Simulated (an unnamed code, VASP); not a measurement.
# Ni7Al7 at 3 levels of theory: results, times and hardware

The system is a slab of composition Ni7Al7. A run at the r²SCAN level (14 atoms, 9×9×1 k mesh) took 53 min in VASP, with 1 MPI rank on a virtual AMD Turin.

Cell: 14 atoms, edges of 4.048, 4.048 and 25.741 Å, angles of 90°, 90° and 120°. Single points with forces and stress, computed with VASP 6.6.1. Settings: plane waves to 520 eV with PAW (Al, Ni); a 9×9×1 k mesh; no spin polarisation.

| Method | Gap (eV) | Largest force (eV/Å) | Wall time | Hardware | Notes |
| --- | --- | --- | --- | --- | --- |
| LDA | none | 1.819 | 22 min | 1 MPI rank, virtual AMD Turin | also fields on a grid |
| PBEsol | none | 1.513 | 7.7 min | 1 MPI rank, AMD EPYC 9R45 (Zen 5) |  |
| r²SCAN | none | 1.516 | 53 min | 1 MPI rank, virtual AMD Turin |  |

No ratio to LDA is drawn for r²SCAN, since the runs differ in settings. The forces show that the atoms are well away from equilibrium. The time of r²SCAN includes a first step with PBE, which took 13 min. A busy host probably lengthened the runs of LDA and r²SCAN.

Another structure of this composition, at the start: 14 atoms, edges of 2.863, 4.049 and 27.147 Å, angles of 90°. Relaxation of the atoms, run with the unnamed code. Further output: fields on a grid. Settings: plane waves to 500 eV with PAW; a 12×9×1 k mesh; no spin polarisation; r²SCAN. Result: no gap.

Each step of the r²SCAN (VASP) run was launched with `mpirun -np 1 vasp_std > vasp.out`.

Times are wall-clock times, each measured once on a host shared with other jobs, which makes it rough. Results belong to these settings; their convergence is not shown here.
